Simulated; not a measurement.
# The cost of calculations on LiPt3

LiPt3 has 4 atoms, and is taken here with a charge of +1 and with spin multiplicity 1. A run at the PBE0-D4/def2-TZVP level (134 basis functions) needed 2.4 s, on 4 threads of an Arm Neoverse V1, building on an earlier run. Every run below took under ten seconds.

Neighbour distances: Pt–Pt 2.54 Å, Li–Pt 2.49 Å. Single points, computed with an electronic-structure code. Settings: def2-TZVP (134 functions); no search from other starts; core potential; started from an earlier run. Each one ran with 4 threads of an Arm Neoverse V1.

| Method | Energy (hartree) | HOMO–LUMO gap (eV) | Wall time |
| --- | --- | --- | --- |
| PBE-D4 | −365.49718 | 0.18 | 1.9 s |
| r²SCAN-D4 | −365.51778 | 0.51 | 4.0 s |
| PBE0-D4 | −365.31610 | 2.55 | 2.4 s |

No ratio to PBE-D4 is drawn for r²SCAN-D4 or PBE0-D4, because of a start from an earlier run.

The PBE0-D4 run was launched with `dft run in.yaml --threads 4 --pin off --events-out ev --progress --plain --max-ram 3916MiB`.

Each time is the wall time of a single run on a shared host, where other jobs can slow it. The times of the program are those of a development build of December 2026. The results hold for the settings shown, and need not be converged.
